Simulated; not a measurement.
# Timings for CH9FSi3: PBE, CCSD(T) and more

CH9FSi3 (SMILES FC[SiH]([SiH3])[SiH3]) has 14 atoms, and is taken here as neutral and with spin multiplicity 1. A run at the CCSD(T)/def2-TZVPP level (314 basis functions) took 4.0 s, on one NVIDIA H100 GPU and 2 threads of an AMD EPYC 7R13 (Zen 3). Every run below took under ten seconds.

Neighbour distances include: Si–Si 2.34 Å, Si–C 1.91 Å, C–F 1.39 Å, Si–H 1.49 Å. Single points, run with an electronic-structure code. Each one ran with one NVIDIA H100 GPU and 2 threads of an AMD EPYC 7R13 (Zen 3).

| Method | Basis | Energy (hartree) | Correlation energy (hartree) | HOMO–LUMO gap (eV) | Dipole (D) | Wall time | Notes |
| --- | --- | --- | --- | --- | --- | --- | --- |
| PBE-D4 | def2-TZVPP (314 functions) | −1011.30457 | – | 5.61 | 1.35 | 1.8 s | also forces |
| r²SCAN-D4 | def2-TZVPP (314 functions) | −1011.75985 | – | 6.09 | 1.41 | 2.0 s | also forces |
| B3LYP-D4 | def2-TZVPP (314 functions) | −1011.99929 | – | 7.16 | 1.48 | 2.1 s | also forces |
| PBE0-D4 | def2-TZVPP (314 functions) | −1011.40166 | – | 7.50 | – | 1.8 s |  |
| ωB97X-V | def2-TZVPP (314 functions) | −1011.72743 | – | 11.73 | – | 2.7 s |  |
| B2PLYP | def2-TZVPP (314 functions) | −1011.44184 | – | – | – | 2.3 s | 17 frozen orbitals |
| MP2 | def2-QZVPP (594 functions) | −1010.31205 | −0.86396 | – | – | 4.8 s | 17 frozen orbitals |
| CCSD(T) | def2-TZVPP (314 functions) | −1010.32154 | −0.90631 | – | – | 4.0 s | 17 frozen orbitals |

No ratio to PBE-D4/def2-TZVPP is drawn for the higher levels, because of different settings or a GPU on a shared host.

The CCSD(T)/def2-TZVPP run was launched with `dft run in.yaml --threads 2 --pin off --events-out ev --progress --plain --max-ram 22528MiB --backend cuda --devices 0, --max-vram 18GiB`.

Each time is the wall time of a single run on a shared host, where other jobs can slow it. Other jobs may have used the GPU too. The times of the program are those of a development build of December 2026. Unless noted, its times include a search for a lower state from other starts. Results belong to these settings; their convergence is not shown here.
